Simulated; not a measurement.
# What HF and r²SCAN cost for Si3NH6

Si3NH6 (SMILES [SiH3][N+]1=[SiH][SiH2]1) has 10 atoms, and is taken here with a charge of +1 and with spin multiplicity 1. A run at the r²SCAN-D4/def2-SVP level (98 basis functions) needed 1.7 s, on 1 thread of an Intel Xeon 6975P-C (Granite Rapids).

Neighbour distances: Si–Si 2.34 Å, Si–N 1.74 to 1.80 Å, Si–H 1.46 Å. Single points, computed with an electronic-structure code. Each one ran with 1 thread of an Intel Xeon 6975P-C (Granite Rapids).

| Method | Basis | Energy (hartree) | HOMO–LUMO gap (eV) | Wall time | Notes |
| --- | --- | --- | --- | --- | --- |
| r²SCAN-D4 | def2-SVP (98 functions) | −926.11958 | 3.84 | 1.7 s | no search from other starts |
| HF | STO-3G (38 functions) | −913.86131 | – | 0.18 s |  |

No ratio is drawn from the two times, since the runs differ in settings.

The r²SCAN-D4/def2-SVP run was launched with `dft run input.yaml --threads 1 --pin off --max-ram 2610MiB --events-out events.jsonl --progress --plain --runs-dir runs`.

Times are wall-clock times, each measured once on a shared host, where other jobs can slow it. The times of the program are those of a development build of December 2026. Unless noted, its times include a search for a lower state from other starts. The results hold for the settings shown, and need not be converged.
